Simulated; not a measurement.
# Timings for C8Nb: PBE, CCSD(T) and more

C8Nb has 9 atoms, and is taken here with a charge of +1 and with spin multiplicity 1. A run at the CCSD(T)/def2-SVP level (143 basis functions) took 46 s, on 4 threads of an Intel Xeon at 2.6 GHz, building on an earlier run. Every run below took under a minute.

Neighbour distances: Nb–C 1.85 to 1.94 Å, C–C 1.27 to 1.90 Å. Single points, computed with an electronic-structure code. Settings: no search from other starts; core potential; started from an earlier run. Hardware for each run: 4 threads of an Intel Xeon at 2.6 GHz.

| Method | Basis | Energy (hartree) | Correlation energy (hartree) | HOMO–LUMO gap (eV) | Wall time | Notes |
| --- | --- | --- | --- | --- | --- | --- |
| PBE-D4 | def2-TZVP (288 functions) | −360.96391 | – | 0.70 | 4.0 s | also forces |
| revPBE-D4 | def2-TZVP (288 functions) | −361.32862 | – | 0.78 | 3.0 s |  |
| r²SCAN-D4 | def2-TZVP (288 functions) | −361.14286 | – | 1.06 | 5.5 s |  |
| LC-ωPBE | def2-TZVP (288 functions) | −360.92819 | – | 6.64 | 6.5 s |  |
| PBE0-D4 | def2-TZVP (288 functions) | −360.88788 | – | 2.47 | 8.5 s |  |
| ωB97X-V | def2-TZVP (288 functions) | −361.08101 | – | 6.32 | 18 s |  |
| MP2 | def2-TZVP (288 functions) | −360.27808 | −1.58729 | – | 19 s | 8 frozen orbitals |
| CCSD(T) | def2-SVP (143 functions) | −359.74845 | −1.41473 | – | 46 s | 8 frozen orbitals |

No ratio to PBE-D4/def2-TZVP is drawn for the higher levels, since the runs differ in settings. The T1 diagnostic reaches 0.067, so coupled cluster is less dependable here than usual.

The CCSD(T)/def2-SVP run was launched with `dft run in.yaml --threads 4 --pin off --events-out ev --progress --plain --max-ram 4787MiB`.

Each time is the wall time of a single run on a shared host, where other jobs can slow it. The times of the program are those of a development build of December 2026. The results hold for the settings shown, and need not be converged.
